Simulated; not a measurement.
# Sr2CuP2O8: results and run times by method

The system is a crystal of composition Sr2CuP2O8. A run at the r²SCAN level (13 atoms, 5×5×4 k mesh) finished in 42 s, on 4 threads of an Arm Neoverse V2. Every run below took under five minutes.

Cell: 13 atoms, space group C2/m, edges of 6.366, 6.366 and 6.679 Å, angles of 105°, 105° and 47.6°, 14.74 Å³ per atom. Single points with forces, stress and populations, run with an electronic-structure code. Settings: spin-polarised.

| Method | Basis | k mesh | Gap (eV) | Pressure (GPa) | Largest force (eV/Å) | Net moment (μB) | Wall time | Hardware | Notes |
| --- | --- | --- | --- | --- | --- | --- | --- | --- | --- |
| PBE+U | PAW, 420 eV | 3×3×2 | 1.38 | 0.3 | 0.117 | 1.00 | 7.2 s | 8 threads, Intel Xeon at 2.1 GHz (Emerald Rapids) | U = 4 eV on Cu |
| r²SCAN | PAW, 500 eV | 5×5×4 | 1.37 | −4.1 | 0.594 | 1.00 | 42 s | 4 threads, Arm Neoverse V2 | also field gradients |

No ratio is drawn from the two times, since the runs differ in hardware and settings.

Starting cell: 13 atoms, space group C2/m, edges of 6.365, 6.365 and 6.689 Å, angles of 105°, 105° and 47.6°, 14.76 Å³ per atom. Relaxation at fixed volume, computed with an electronic-structure code. Further output: populations. Settings: plane waves to 500 eV with PAW; a 6×6×4 k mesh; spin-polarised. r²SCAN took 2.9 min on 8 threads of an Intel Xeon at 2.1 GHz (Emerald Rapids). Result: gap 1.36 eV, net moment 1.00 μB.

The r²SCAN (single point) run was launched with `dft run input.yaml --threads 4 --pin off --max-ram 10240MiB --backend cpu --events-out ev --progress --plain --runs-dir out`.

Each time is the wall time of a single run on a host shared with other jobs, which makes it rough. The program was a development build of December 2026, and later builds may differ in speed. With spin, its times can include a search for a lower state. Gaps are read on the k mesh, which can miss the band edges. Results belong to these settings; their convergence is not shown here.
